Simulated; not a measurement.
# How long does CCSD(T) take for C6H3FO2?

C6H3FO2 (SMILES O=C1C=CC(=O)C(F)=C1) has 12 atoms, and is taken here as neutral and with spin multiplicity 1. A run at the CCSD(T)/def2-SVP level (141 basis functions) needed 41 s, on 4 threads of an Arm Neoverse V1.

Neighbour distances: C–F 1.32 Å, C–O 1.21 to 1.22 Å, C–C 1.34 to 1.50 Å, C–H 1.09 Å. Single points, run with an electronic-structure code. Hardware for each run: 4 threads of an Arm Neoverse V1.

| Method | Basis | Energy (hartree) | Correlation energy (hartree) | HOMO–LUMO gap (eV) | Dipole (D) | Wall time | Notes |
| --- | --- | --- | --- | --- | --- | --- | --- |
| PBE0 | def2-SVPD (213 functions) | −479.83918 | – | 4.41 | 1.34 | 5.7 s | also forces |
| MP2 | def2-TZVPP (321 functions) | −479.87672 | −1.60912 | – | – | 12 s | 9 frozen orbitals |
| CCSD(T) | def2-SVP (141 functions) | −479.08067 | −1.37883 | – | – | 41 s | 9 frozen orbitals |

No ratio to PBE0/def2-SVPD is drawn for MP2/def2-TZVPP or CCSD(T)/def2-SVP, since the runs differ in settings.

Another geometry was used too. Neighbour distances: C–F 1.33 Å, C–O 1.21 Å, C–C 1.33 to 1.49 Å, C–H 1.08 Å. Single point, run with an electronic-structure code. Settings: def2-SVP (141 functions); no search from other starts. r²SCAN-D4 took 1.9 s on 4 threads of an Arm Neoverse V1. Result: energy −480.08353 hartree.

The CCSD(T)/def2-SVP run was launched with `dft run input.yaml --threads 4 --pin off --max-ram 7830MiB --events-out events.jsonl --progress --plain --runs-dir runs`.

Each time is the wall time of a single run on a host shared with other jobs, which makes it rough. The program was a development build of December 2026, and later builds may differ in speed. Unless noted, its times include a search for a lower state from other starts. Results belong to these settings; their convergence is not shown here.
